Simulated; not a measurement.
How long does CCSD(T) take for CH6B2BrN?

CH6B2BrN (SMILES CBB(N)Br) has 11 atoms, and is taken here as neutral and with spin multiplicity 1. A run at the CCSD(T)/def2-TZVPP level (256 basis functions) took 4.8 min, on 4 threads of an Arm Neoverse V1.

Neighbour distances include: B–Br 1.96 Å, B–N 1.38 Å, B–C 1.56 Å, B–B 1.67 Å. Single points, run with an electronic-structure code. Each one ran with 4 threads of an Arm Neoverse V1.

Method      Basis                       Energy (hartree)  Correlation energy (hartree)  HOMO–LUMO gap (eV)  Dipole (D)  Wall time  Notes
LDA         def2-TZVPP (256 functions)  −2715.47483       –                             3.97                –           1.4 s
revPBE-D4   def2-TZVPP (256 functions)  −2720.20508       –                             4.21                –           2.4 s
B97M-V      def2-TZVPP (256 functions)  −2720.00343       –                             4.79                –           12 s
r²SCAN-D4   def2-TZVPP (256 functions)  −2720.34444       –                             4.76                2.94        5.5 s      also forces
HSE06-D4    def2-TZVPP (256 functions)  −2719.96617       –                             5.58                –           4.0 s
PBE0-D4     def2-TZVPP (256 functions)  −2719.97145       –                             6.36                –           3.7 s
r²SCAN0-D4  def2-TZVPP (256 functions)  −2720.33300       –                             6.74                –           6.5 s
B2PLYP      def2-TZVPP (256 functions)  −2719.92990       –                             –                   –           7.5 s      13 frozen orbitals
MP2         def2-QZVPP (497 functions)  −2718.99895       −1.21650                      –                   –           31 s       13 frozen orbitals
RPA@PBE     def2-TZVPP (256 functions)  −2719.07499       −1.40151                      –                   –           7.0 s      13 frozen orbitals
CCSD(T)     def2-TZVPP (256 functions)  −2718.66263       −0.93620                      –                   –           4.8 min    13 frozen orbitals

On like hardware and at like settings, B2PLYP/def2-TZVPP took about 5.4 times as long as LDA/def2-TZVPP, RPA@PBE/def2-TZVPP about 5.0 times and CCSD(T)/def2-TZVPP about 200 times. No ratio to LDA/def2-TZVPP is drawn for r²SCAN-D4/def2-TZVPP or MP2/def2-QZVPP, since the runs differ in settings.

The CCSD(T)/def2-TZVPP run was launched with:
    dft run in.yaml --threads 4 --pin off --events-out ev --progress --plain --max-ram 10444MiB

Times are wall-clock times, each measured once on a shared host, where other jobs can slow it. The program was a development build of December 2026, and later builds may differ in speed. Unless noted, its times include a search for a lower state from other starts. The results hold for the settings shown, and need not be converged.
